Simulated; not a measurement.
# How long does PBE0 take for C12O12Ru3?

C12O12Ru3 has 27 atoms, and is taken here with a charge of −1 and with spin multiplicity 2. A run at the PBE0-D4/def2-TZVP level (864 basis functions) finished in 20 s, on one NVIDIA H100 GPU and 2 threads of an AMD EPYC 7R13 (Zen 3). Every run below took under a minute.

Neighbour distances: Ru–Ru 2.88 Å, Ru–C 1.90 to 1.94 Å, C–O 1.16 Å. Single points, run with an electronic-structure code. Settings: def2-TZVP (864 functions); unrestricted; no search from other starts; density fitting; core potential. Each one ran with one NVIDIA H100 GPU and 2 threads of an AMD EPYC 7R13 (Zen 3).

| Method | Energy (hartree) | Wall time | Notes |
| --- | --- | --- | --- |
| PBE-D4 | −1644.54506 | 12 s | started from an earlier run |
| PBE0-D4 | −1644.25351 | 20 s |  |

No ratio is drawn from the two times, since the runs differ in settings. The highest filled level lies above zero in at least one run, where the extra charge is then held only by the finite basis.

The PBE0-D4 run was launched with `dft run in.yaml --threads 2 --pin off --events-out ev --progress --plain --max-ram 32768MiB --backend cuda --devices 0, --max-vram 18GiB`.

Times are wall-clock times, each measured once on a shared host, where other jobs can slow it. Other jobs may have used the GPU too. The times of the program are those of a development build of December 2026. Results belong to these settings; their convergence is not shown here.
